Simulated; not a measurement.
# What PBE and HSE06 cost for Cu2CdGeSe4

The system is a crystal of composition Cu2CdGeSe4. A run at the HSE06 level (16 atoms, 4×2×2 k mesh) finished in 4.5 min, on one NVIDIA H100 GPU and 2 threads of an AMD EPYC 7R13 (Zen 3).

Cell: 16 atoms, space group Pc, edges of 6.636, 6.988 and 10.375 Å, angles of 90°, 129.7° and 90°, 23.15 Å³ per atom. Single points with forces, stress and bands on a path, computed with an electronic-structure code. Settings: no spin polarisation. Hardware for each run: one NVIDIA H100 GPU and 2 threads of an AMD EPYC 7R13 (Zen 3).
- PBE (plane waves to 420 eV with PAW; 6×4×4 mesh): 30 s; no gap, pressure 2.2 GPa, largest force 0.199 eV/Å
- r²SCAN (plane waves to 500 eV with PAW; 6×4×4 mesh): 39 s; gap 0.20 eV, pressure 0.0 GPa, largest force 0.003 eV/Å
- HSE06 (plane waves to 420 eV with PAW; 4×2×2 mesh): 4.5 min; gap 0.91 eV, pressure 0.5 GPa, largest force 0.360 eV/Å

No ratio to PBE is drawn for r²SCAN or HSE06, since the runs differ in settings.

Starting cell: 16 atoms, space group Pc, edges of 6.707, 7.071 and 10.497 Å, angles of 90°, 129.6° and 90°, 23.98 Å³ per atom. Relaxation of cell and atoms, computed with an electronic-structure code. Settings: plane waves to 500 eV with PAW; a 4×4×4 k mesh; no spin polarisation. r²SCAN took 61 s on one NVIDIA H100 GPU and 2 threads of an AMD EPYC 7R13 (Zen 3). Result: relaxed volume 23.15 Å³/atom, gap 0.20 eV.

Each time is the wall time of a single run on a shared host, where other jobs can slow it. Other jobs may have used the GPU too. The times of the program are those of a development build of December 2026. Gaps are read on the k mesh, which can miss the band edges. The results hold for the settings shown, and need not be converged.
